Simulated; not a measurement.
# How long does CCSD(T) take for C2H5AlSi?

C2H5AlSi has 9 atoms, and is taken here as neutral and with spin multiplicity 1. A run at the CCSD(T)/def2-TZVPP level (216 basis functions) finished in 64 s, on 2 threads of an Arm Neoverse V1. Every run below took under five minutes.

Neighbour distances include: Al–Si 2.30 Å, Si–C 1.82 Å, Al–C 2.10 Å, C–C 1.51 Å. Single points, computed with an electronic-structure code. Settings: def2-TZVPP (216 functions). Hardware for each run: 2 threads of an Arm Neoverse V1.

| Method | Energy (hartree) | Correlation energy (hartree) | HOMO–LUMO gap (eV) | Wall time | Notes |
| --- | --- | --- | --- | --- | --- |
| PBE-D4 | −610.71790 | – | – | 2.9 s |  |
| r²SCAN-D4 | −610.99808 | – | – | 6.0 s |  |
| B3LYP-D4 | −611.15794 | – | – | 3.6 s |  |
| PBE0-D4 | −610.77242 | – | 4.69 | 3.9 s |  |
| ωB97M-V | −611.01866 | – | – | 13 s |  |
| CCSD(T) | −610.03747 | −0.60286 | – | 64 s | 12 frozen orbitals |

On like hardware and at like settings, r²SCAN-D4 took about 2.1 times as long as PBE-D4, ωB97M-V about 4.3 times and CCSD(T) about 22 times.

The CCSD(T) run was launched with `dft run in.yaml --threads 2 --pin off --events-out ev --progress --plain --max-ram 4352MiB`.

Times are wall-clock times, each measured once on a shared host, where other jobs can slow it. The times of the program are those of a development build of December 2026. Unless noted, its times include a search for a lower state from other starts. The results hold for the settings shown, and need not be converged.
